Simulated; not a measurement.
# The cost of calculations on MnCoGe2

The system is a crystal of composition MnCoGe2. A run at the r²SCAN level (8 atoms, 4×4×4 k mesh) finished in 2.2 min, on 4 threads of an Intel Xeon at 2.5 GHz (Skylake/Cascade Lake).

Cell: 8 atoms, space group P2_1, edges of 4.652 Å, angles of 90°, 12.59 Å³ per atom. Single points with forces, stress and populations, computed with an electronic-structure code. Settings: a 4×4×4 k mesh; spin-polarised. Each one ran with 4 threads of an Intel Xeon at 2.5 GHz (Skylake/Cascade Lake).

| Method | Basis | Gap (eV) | Pressure (GPa) | Largest force (eV/Å) | Net moment (μB) | Wall time |
| --- | --- | --- | --- | --- | --- | --- |
| PBE | PAW, 420 eV | none | 4.3 | 0.318 | 4.10 | 40 s |
| PBEsol | PAW, 420 eV | none | −3.3 | 0.339 | 4.07 | 44 s |
| r²SCAN | PAW, 500 eV | none | 2.6 | 0.507 | 4.83 | 2.2 min |

No ratio to PBE is drawn for r²SCAN, since the runs differ in settings.

The r²SCAN run was launched with `dft run input.yaml --threads 4 --pin off --max-ram 10240MiB --backend cpu --events-out ev --progress --plain --runs-dir out`.

Times are wall-clock times, each measured once on a shared host, where other jobs can slow it. The program was a development build of December 2026, and later builds may differ in speed. Some runs may not have reached the lowest state. The results hold for the settings shown, and need not be converged.
